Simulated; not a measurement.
# Si2Te4S: results and run times by method

The system is a crystal of composition Si2Te4S. A run at the r²SCAN level (7 atoms, 12×12×2 k mesh) took 21 s, on 1 thread of an Intel Xeon 6975P-C (Granite Rapids). Every run below took under a minute.

Cell: 7 atoms, space group P-3m1, edges of 3.854, 3.854 and 14.297 Å, angles of 90°, 90° and 120°, 26.27 Å³ per atom. Single points with forces and stress, computed with an electronic-structure code. Settings: no spin polarisation. Each run used 1 thread of an Intel Xeon 6975P-C (Granite Rapids).
- PBE (plane waves to 420 eV with PAW; 6×6×2 mesh): 4.1 s; no gap, pressure 0.0 GPa, largest force 0.050 eV/Å
- r²SCAN (plane waves to 500 eV with PAW; 12×12×2 mesh): 21 s; no gap, pressure −0.7 GPa, largest force 0.174 eV/Å

No cost ratio is given, since the runs differ in settings.

The r²SCAN run was launched with `dft run input.yaml --threads 1 --pin off --max-ram 2560MiB --backend cpu --events-out ev --progress --plain --runs-dir out`.

Times are wall-clock times, each measured once on a host shared with other jobs, which makes it rough. The times of the program are those of a development build of December 2026. The results hold for the settings shown, and need not be converged.
